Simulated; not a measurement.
# The cost of calculations on Mg4ZrN4

The system is a periodic cell of composition Mg4ZrN4. A run at the r²SCAN level (18 atoms, 6×6×4 k mesh) took 4.6 min, on 2 threads of an Arm Neoverse N1.

Cell: 18 atoms, space group P-1, edges of 5.646, 5.691 and 8.458 Å, angles of 70.5°, 81.1° and 67.4°, 13.13 Å³ per atom. Single points with forces, stress, populations and field gradients, run with an electronic-structure code. Settings: a 6×6×4 k mesh. Each one ran with 2 threads of an Arm Neoverse N1.

| Method | Basis | Gap (eV) | Pressure (GPa) | Largest force (eV/Å) | Wall time | Notes |
| --- | --- | --- | --- | --- | --- | --- |
| PBE+SOC | fully relativistic PAW, 420 eV | 1.34 | −0.6 | 0.021 | 21 min | noncollinear spin |
| r²SCAN | PAW, 500 eV | 1.79 | −3.1 | 0.133 | 4.6 min | no spin polarisation |

No ratio is drawn from the two times, since the runs differ in settings.

The r²SCAN run was launched with `dft run input.yaml --threads 2 --pin off --max-ram 5120MiB --backend cpu --events-out ev --progress --plain --runs-dir out`.

Each time is the wall time of a single run on a host shared with other jobs, which makes it rough. The program was a development build of December 2026, and later builds may differ in speed. With spin, its times can include a search for a lower state. Gaps are read on the k mesh, which can miss the band edges. Results belong to these settings; their convergence is not shown here.
